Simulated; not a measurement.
# How long does CCSD(T) take for CH7AlGeS?

CH7AlGeS (SMILES [AlH2][CH](S)[GeH3]) has 11 atoms, and is taken here as neutral and with spin multiplicity 1. A run at the CCSD(T)/def2-TZVPP level (261 basis functions) finished in 2.8 min, on 4 threads of an Arm Neoverse V1. Every run below took under five minutes.

Neighbour distances include: Ge–C 1.97 Å, C–S 1.80 Å, Al–C 1.96 Å, Ge–H 1.54 Å. Single points, run with an electronic-structure code. Hardware for each run: 4 threads of an Arm Neoverse V1.

| Method | Basis | Energy (hartree) | Correlation energy (hartree) | HOMO–LUMO gap (eV) | Dipole (D) | Wall time | Notes |
| --- | --- | --- | --- | --- | --- | --- | --- |
| PBE-D4 | def2-TZVPP (261 functions) | −2759.26340 | – | 3.19 | 1.26 | 3.0 s | also forces |
| r²SCAN-D4 | def2-TZVPP (261 functions) | −2759.85814 | – | 3.73 | 1.33 | 6.0 s | also forces |
| B3LYP-D4 | def2-TZVPP (261 functions) | −2760.05734 | – | 4.70 | 1.27 | 6.0 s | also forces |
| PBE0-D4 | def2-TZVPP (261 functions) | −2759.38557 | – | 5.14 | – | 4.1 s |  |
| ωB97X-V | def2-TZVPP (261 functions) | −2759.64871 | – | 9.35 | – | 10 s |  |
| B2PLYP | def2-TZVPP (261 functions) | −2759.28972 | – | – | – | 6.5 s | 20 frozen orbitals |
| MP2 | def2-QZVPP (496 functions) | −2757.82864 | −0.99922 | – | – | 28 s | 20 frozen orbitals |
| CCSD(T) | def2-TZVPP (261 functions) | −2757.55076 | −0.78400 | – | – | 2.8 min | 20 frozen orbitals |

At the same numerical settings on the same kind of machine, r²SCAN-D4/def2-TZVPP took about 2.0 times as long as PBE-D4/def2-TZVPP, and B3LYP-D4/def2-TZVPP about 2.0 times. No ratio to PBE-D4/def2-TZVPP is drawn for the other higher levels, since the runs differ in settings.

The CCSD(T)/def2-TZVPP run was launched with `dft run in.yaml --threads 4 --pin off --events-out ev --progress --plain --max-ram 10444MiB`.

Times are wall-clock times, each measured once on a shared host, where other jobs can slow it. The times of the program are those of a development build of December 2026. Unless noted, its times include a search for a lower state from other starts. Results belong to these settings; their convergence is not shown here.
